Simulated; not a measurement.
The cost of calculations on BGeNH6S

BGeNH6S (SMILES NB[S][GeH3]) has 10 atoms, and is taken here as neutral and with spin multiplicity 1. A run at the CCSD(T)/def2-TZVPP level (236 basis functions) needed 34 s, on 4 threads of an Intel Xeon 6975P-C (Granite Rapids).

Neighbour distances include: Ge–S 2.22 Å, B–S 1.82 Å, B–N 1.39 Å, Ge–H 1.54 Å. Single points, run with an electronic-structure code. Hardware for each run: 4 threads of an Intel Xeon 6975P-C (Granite Rapids).

Method     Basis                       Energy (hartree)  Correlation energy (hartree)  HOMO–LUMO gap (eV)  Dipole (D)  Wall time  Notes
BLYP-D4    def2-TZVPP (236 functions)  −2558.56404       –                             4.99                –           1.1 s
revPBE-D4  def2-TZVPP (236 functions)  −2558.29909       –                             5.15                –           1.1 s
B97M-V     def2-TZVPP (236 functions)  −2558.05454       –                             5.70                –           3.6 s
r²SCAN-D4  def2-TZVPP (236 functions)  −2558.45454       –                             5.69                1.63        2.2 s      also forces
HSE06-D4   def2-TZVPP (236 functions)  −2558.02836       –                             6.40                –           1.8 s
PBE0-D4    def2-TZVPP (236 functions)  −2558.04083       –                             7.16                –           1.6 s
ωB97X-V    def2-TZVPP (236 functions)  −2558.26451       –                             11.49               –           3.6 s
B2PLYP     def2-TZVPP (236 functions)  −2557.96829       –                             –                   –           2.8 s      16 frozen orbitals
MP2        def2-QZVPP (453 functions)  −2556.77421       −1.05561                      –                   –           11 s       16 frozen orbitals
RPA@PBE    def2-TZVPP (236 functions)  −2556.85338       −1.25453                      –                   –           2.6 s      16 frozen orbitals
CCSD(T)    def2-TZVPP (236 functions)  −2556.48943       −0.82803                      –                   –           34 s       16 frozen orbitals

At the same numerical settings on the same kind of machine, B2PLYP/def2-TZVPP took about 2.4 times as long as BLYP-D4/def2-TZVPP, RPA@PBE/def2-TZVPP about 2.3 times and CCSD(T)/def2-TZVPP about 30 times. No ratio to BLYP-D4/def2-TZVPP is drawn for r²SCAN-D4/def2-TZVPP or MP2/def2-QZVPP, since the runs differ in settings.

Times are wall-clock times, each measured once on a host shared with other jobs, which makes it rough. The program was a development build of December 2026, and later builds may differ in speed. Unless noted, its times include a search for a lower state from other starts. The results hold for the settings shown, and need not be converged.
